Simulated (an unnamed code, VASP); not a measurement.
How long does r²SCAN take for AuAl16?

The system is a slab of composition AuAl16. A run at the r²SCAN level (17 atoms, 4×4×1 k mesh) took 62 min in VASP, with 1 MPI rank on an Intel Xeon Platinum 8259CL (Cascade Lake).

Cell: 17 atoms, edges of 5.728, 5.728 and 17.075 Å, angles of 90°. Single point with forces and stress, computed with VASP 6.6.1. Settings: plane waves to 520 eV with PAW (Al, Au); a 4×4×1 k mesh; no spin polarisation. r²SCAN took 62 min with 1 MPI rank on an Intel Xeon Platinum 8259CL (Cascade Lake). Result: no gap, largest force 0.033 eV/Å.

The time of r²SCAN includes a first step with PBE, which took 9.5 min.

Another structure of this composition: 17 atoms, edges of 5.632, 7.965 and 21.229 Å, angles of 90°. Single point with forces, computed with the unnamed code. Settings: plane waves to 420 eV with PAW; a 5×4×1 k mesh; no spin polarisation; PBE-D3(BJ). Result: no gap, largest force 1.671 eV/Å.

The forces show that the atoms are well away from equilibrium.

Each step of the r²SCAN run was launched with:
    mpirun -np 1 vasp_std > vasp.out

Each time is the wall time of a single run on a shared host, where other jobs can slow it. The results hold for the settings shown, and need not be converged.
